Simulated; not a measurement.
# What HF and r²SCAN cost for C5H5BF2

C5H5BF2 (SMILES CC#CC=CB(F)F) has 13 atoms, and is taken here as neutral and with spin multiplicity 1. A run at the r²SCAN-D4/def2-SVP level (137 basis functions) took 1.6 s, on 4 threads of an Arm Neoverse V1. Every run below took under ten seconds.

Neighbour distances: B–F 1.32 to 1.33 Å, C–C 1.21 to 1.44 Å, B–C 1.54 Å, C–H 1.08 to 1.09 Å. Single points, run with an electronic-structure code. Each one ran with 4 threads of an Arm Neoverse V1.
- r²SCAN-D4 (def2-SVP, 137 functions; no search from other starts): 1.6 s; energy −417.59967 hartree
- HF (STO-3G, 45 functions): 0.16 s; energy −410.40594 hartree

No cost ratio is given, since the runs differ in settings.

The r²SCAN-D4/def2-SVP run was launched with `dft run input.yaml --threads 4 --pin off --max-ram 7830MiB --events-out events.jsonl --progress --plain --runs-dir runs`.

Times are wall-clock times, each measured once on a shared host, where other jobs can slow it. The times of the program are those of a development build of December 2026. Unless noted, its times include a search for a lower state from other starts. Results belong to these settings; their convergence is not shown here.
